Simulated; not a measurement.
# C2B2 at 9 levels of theory: results, times and hardware

C2B2 has 4 atoms, and is taken here as neutral and with spin multiplicity 1. A run at the RPA@PBE/def2-TZVP level (124 basis functions) needed 1.5 s, on 4 threads of an Arm Neoverse V1, building on an earlier run. Every run below took under ten seconds.

Neighbour distances: C–C 1.70 Å, B–C 1.50 Å. Single points, run with an electronic-structure code. Settings: no search from other starts. Each one ran with 4 threads of an Arm Neoverse V1.

| Method | Basis | Energy (hartree) | Correlation energy (hartree) | HOMO–LUMO gap (eV) | Wall time | Notes |
| --- | --- | --- | --- | --- | --- | --- |
| PBE-D4 | def2-TZVP (124 functions) | −125.47341 | – | 0.53 | 0.55 s | started from an earlier run |
| r²SCAN-D4 | def2-TZVP (124 functions) | −125.55895 | – | 0.68 | 1.5 s | started from an earlier run; also forces |
| HF | 6-31G (36 functions) | −124.63942 | – | 5.72 | 0.10 s |  |
| BHLYP-D4 | def2-TZVP (124 functions) | −125.53404 | – | 3.11 | 0.70 s | started from an earlier run |
| HSE06-D4 | def2-TZVP (124 functions) | −125.45460 | – | 1.15 | 0.80 s | started from an earlier run |
| ωB97X-V | def2-TZVP (124 functions) | −125.56302 | – | 5.25 | 1.9 s | started from an earlier run |
| PBE-QIDH | def2-TZVP (124 functions) | −125.44121 | – | – | 0.95 s | 4 frozen orbitals; started from an earlier run |
| MP2 | def2-TZVP (124 functions) | −125.32637 | −0.55904 | – | 0.85 s | 4 frozen orbitals; started from an earlier run |
| RPA@PBE | def2-TZVP (124 functions) | −125.56199 | −0.82438 | – | 1.5 s | 4 frozen orbitals; started from an earlier run |

No ratio to PBE-D4/def2-TZVP is drawn for the higher levels, because of different settings or a start from an earlier run.

The RPA@PBE/def2-TZVP run was launched with `dft run in.yaml --threads 4 --pin off --events-out ev --progress --plain --max-ram 3916MiB`.

Times are wall-clock times, each measured once on a shared host, where other jobs can slow it. The program was a development build of December 2026, and later builds may differ in speed. Results belong to these settings; their convergence is not shown here.
